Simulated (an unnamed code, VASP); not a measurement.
Timings for Ba7SrO8: PBEsol, HSE06 and more

The system is a periodic cell of composition Ba7SrO8. A run at the HSE06 level (64 atoms, 1×1×1 k mesh) took 7.3 min in the unnamed code, on 7 threads of an Arm Neoverse V2.

Cell: 64 atoms, space group Cm, edges of 10.845 Å, angles of 90°, 19.93 Å³ per atom. Single points with forces, populations and analysis of states, run with the unnamed code. Settings: a 1×1×1 k mesh; no spin polarisation. Each one ran with 7 threads of an Arm Neoverse V2.

Method  Basis        Gap (eV)  Largest force (eV/Å)  Wall time
r²SCAN  PAW, 500 eV  2.22      0.099                 37 s
HSE06   PAW, 420 eV  3.20      0.065                 7.3 min

No cost ratio is given, since the runs differ in settings.

The cell is the same as above. Single points with forces and stress, computed with VASP 6.6.1. Settings: plane waves to 520 eV with PAW (Ba_sv, O, Sr_sv); no spin polarisation.

Method  k mesh         Gap (eV)  Pressure (GPa)  Largest force (eV/Å)  Hardware
PBEsol  1×1×1 shifted  4.23      1.7             0.083                 1 MPI rank, virtual AMD Turin
r²SCAN  1×1×1          2.14      6.8             0.147                 1 MPI rank, Intel Xeon Platinum 8259CL (Cascade Lake)

Each step of the r²SCAN (VASP) run was launched with:
    mpirun -np 1 vasp_gam > vasp.out

Each time is the wall time of a single run on a host shared with other jobs, which makes it rough. The times of the unnamed code are those of a development build of December 2026. Gaps are read on the k mesh, which can miss the band edges. Results belong to these settings; their convergence is not shown here.
